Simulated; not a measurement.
# HfNH2: results and run times by method

HfNH2 has 4 atoms, and is taken here with a charge of +1 and with spin multiplicity 1. A run at the CCSDTQ/def2-SVP level (56 basis functions) needed 32 s, on one NVIDIA H100 GPU and 2 threads of an AMD EPYC 7R13 (Zen 3). Every run below took under five minutes.

Neighbour distances: Hf–N 1.90 Å, N–H 1.02 Å. Single points, computed with an electronic-structure code. Settings: core potential.

| Method | Basis | Energy (hartree) | Correlation energy (hartree) | Wall time | Hardware | Notes |
| --- | --- | --- | --- | --- | --- | --- |
| PBE | def2-TZVPP (115 functions) | −103.64521 | – | 20 s | 1 × NVIDIA H100 + 2 threads, AMD EPYC 7R13 (Zen 3) | unrestricted |
| r²SCAN | def2-TZVPP (115 functions) | −103.68117 | – | 23 s | 1 × NVIDIA H100 + 2 threads, AMD EPYC 7R13 (Zen 3) | unrestricted |
| HF | def2-TZVPP (115 functions) | −102.86115 | – | 13 s | 1 thread, AMD EPYC 7R13 (Zen 3) | unrestricted |
| B3LYP | def2-TZVPP (115 functions) | −103.71351 | – | 9.0 s | 1 × NVIDIA H100 + 2 threads, AMD EPYC 7R13 (Zen 3) | unrestricted |
| PBE0 | def2-TZVPP (115 functions) | −103.61339 | – | 12 s | 1 × NVIDIA H100 + 2 threads, AMD EPYC 7R13 (Zen 3) | unrestricted |
| ωB97M-V | def2-TZVPP (115 functions) | −103.59295 | – | 21 s | 1 × NVIDIA H100 + 2 threads, AMD EPYC 7R13 (Zen 3) | unrestricted |
| B2PLYP | def2-TZVPP (115 functions) | −103.48221 | – | 19 s | 1 × NVIDIA H100 + 2 threads, AMD EPYC 7R13 (Zen 3) | 5 frozen orbitals; unrestricted |
| RPA@PBE | def2-TZVPP (115 functions) | −103.30876 | −0.47417 | 17 s | 1 × NVIDIA H100 + 2 threads, AMD EPYC 7R13 (Zen 3) | 5 frozen orbitals; unrestricted |
| CCSD(T) | def2-TZVPP (115 functions) | −103.16046 | −0.29930 | 29 s | 1 × NVIDIA H100 + 2 threads, AMD EPYC 7R13 (Zen 3) | 5 frozen orbitals; unrestricted |
| CCSDT(Q) | def2-TZVPP (115 functions) | −103.16218 | −0.30102 | 91 s | 1 × NVIDIA H100 + 2 threads, AMD EPYC 7R13 (Zen 3) | 5 frozen orbitals; unrestricted |
| CCSDTQ | def2-SVP (56 functions) | −103.02932 | −0.26200 | 32 s | 1 × NVIDIA H100 + 2 threads, AMD EPYC 7R13 (Zen 3) | 5 frozen orbitals |

No ratio to PBE/def2-TZVPP is drawn for the higher levels, because of different settings or searches for a lower state. ⟨S²⟩ of the unrestricted determinant reaches 0.81, against 0.00 for a pure spin state. CCSDT(Q)/def2-TZVPP lies 1.72 millihartree below CCSD(T)/def2-TZVPP. The T1 diagnostic reaches 0.093, so coupled cluster is less dependable here than usual. A busy host probably lengthened the run of CCSD(T)/def2-TZVPP.

The CCSDTQ/def2-SVP run was launched with `dft run in.yaml --threads 2 --pin off --events-out ev --progress --plain --max-ram 23808MiB --backend cuda --devices 0, --max-vram 18GiB`.

Times are wall-clock times, each measured once on a shared host, where other jobs can slow it. Other jobs may have used the GPU too. The times of the program are those of a development build of December 2026. Unless noted, its times include a search for a lower state from other starts. The results hold for the settings shown, and need not be converged.
